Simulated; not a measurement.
# InSiH4OCl3: results and run times by method

InSiH4OCl3 (SMILES O[SiH](Cl)[Cl+][InH2-][Cl]) has 10 atoms, and is taken here as neutral and with spin multiplicity 1. A run at the r²SCAN-D4/def2-SVP level (132 basis functions) needed 2.8 s, on 2 threads of an Intel Xeon Platinum 8375C (Ice Lake). Every run below took under ten seconds.

Neighbour distances include: In–Cl 2.29 to 2.67 Å, Si–Cl 1.98 to 2.04 Å, Si–O 1.61 Å, In–H 1.69 Å. Single points, computed with an electronic-structure code. Each one ran with 2 threads of an Intel Xeon Platinum 8375C (Ice Lake).

| Method | Basis | Energy (hartree) | HOMO–LUMO gap (eV) | Wall time | Notes |
| --- | --- | --- | --- | --- | --- |
| r²SCAN-D4 | def2-SVP (132 functions) | −1937.35833 | 5.24 | 2.8 s | no search from other starts; core potential |
| HF | STO-3G (72 functions) | −7408.59498 | – | 1.0 s |  |

No cost ratio is given, since the runs differ in settings.

The r²SCAN-D4/def2-SVP run was launched with `dft run input.yaml --threads 2 --pin off --max-ram 6090MiB --events-out events.jsonl --progress --plain --runs-dir runs`.

Each time is the wall time of a single run on a shared host, where other jobs can slow it. The program was a development build of December 2026, and later builds may differ in speed. Unless noted, its times include a search for a lower state from other starts. The results hold for the settings shown, and need not be converged.
